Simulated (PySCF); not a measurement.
# What BP86 and CAM-B3LYP cost for CeP2H6

CeP2H6 has 9 atoms, and is taken here with a charge of +3 and with spin multiplicity 1. A run at the CAM-B3LYP level (99 basis functions) finished in 7.5 s in PySCF, on 2 threads of an Arm Neoverse V1, building on an earlier run.

Neighbour distances: Ce–P 3.07 Å, P–H 1.43 to 1.44 Å. Single points with forces, run with PySCF 2.14.0. Settings: Ce lcecp-1-SVP with ECP47, P def2-SVP, H def2-SVP (99 functions); density fitting; one f electron in the core, outside the multiplicity; started from an earlier run. Each run used 2 threads of an Arm Neoverse V1.
- BP86: 5.9 s; energy −717.27657 hartree, HOMO–LUMO gap 2.99 eV
- M06-L: 9.3 s; energy −717.16027 hartree, HOMO–LUMO gap 3.58 eV
- r²SCAN: 9.4 s; energy −717.10589 hartree, HOMO–LUMO gap 3.52 eV
- CAM-B3LYP: 7.5 s; energy −717.10985 hartree, HOMO–LUMO gap 7.01 eV

No ratio to BP86 is drawn for M06-L, r²SCAN or CAM-B3LYP, because of a start from an earlier run.

The CAM-B3LYP run was launched with `OMP_NUM_THREADS=2 python run.py`.

Times are wall-clock times, each measured once on a shared host, where other jobs can slow it. The results hold for the settings shown, and need not be converged.
